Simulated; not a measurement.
# The cost of calculations on C4H7ClGeO

C4H7ClGeO has 14 atoms, and is taken here as neutral and with spin multiplicity 1. A run at the CCSD(T)/def2-SVP level (155 basis functions) took 52 s, on 4 threads of an Arm Neoverse V1. Every run below took under a minute.

Neighbour distances include: Ge–O 1.91 Å, Ge–C 1.94 to 2.30 Å, C–Cl 1.82 Å, C–O 1.36 Å. Single points, computed with an electronic-structure code. Hardware for each run: 4 threads of an Arm Neoverse V1.

| Method | Basis | Energy (hartree) | Correlation energy (hartree) | HOMO–LUMO gap (eV) | Dipole (D) | Wall time | Notes |
| --- | --- | --- | --- | --- | --- | --- | --- |
| PBE0 | def2-SVPD (224 functions) | −2767.79695 | – | 5.91 | 2.17 | 8.4 s | also forces |
| MP2 | def2-TZVPP (343 functions) | −2766.67441 | −1.33628 | – | – | 12 s | 19 frozen orbitals |
| CCSD(T) | def2-SVP (155 functions) | −2765.82600 | −1.17624 | – | – | 52 s | 19 frozen orbitals |

No ratio to PBE0/def2-SVPD is drawn for MP2/def2-TZVPP or CCSD(T)/def2-SVP, since the runs differ in settings.

Another geometry was used too. Neighbour distances include: Ge–O 1.95 Å, Ge–C 1.95 to 2.36 Å, C–Cl 1.78 Å, C–O 1.35 Å. Single point, run with an electronic-structure code. Settings: def2-SVP (155 functions); no search from other starts. r²SCAN-D4 took 2.7 s on 4 threads of an Arm Neoverse V1. Result: energy −2768.28396 hartree.

The CCSD(T)/def2-SVP run was launched with `dft run input.yaml --threads 4 --pin off --max-ram 7830MiB --events-out events.jsonl --progress --plain --runs-dir runs`.

Each time is the wall time of a single run on a shared host, where other jobs can slow it. The times of the program are those of a development build of December 2026. Unless noted, its times include a search for a lower state from other starts. Results belong to these settings; their convergence is not shown here.
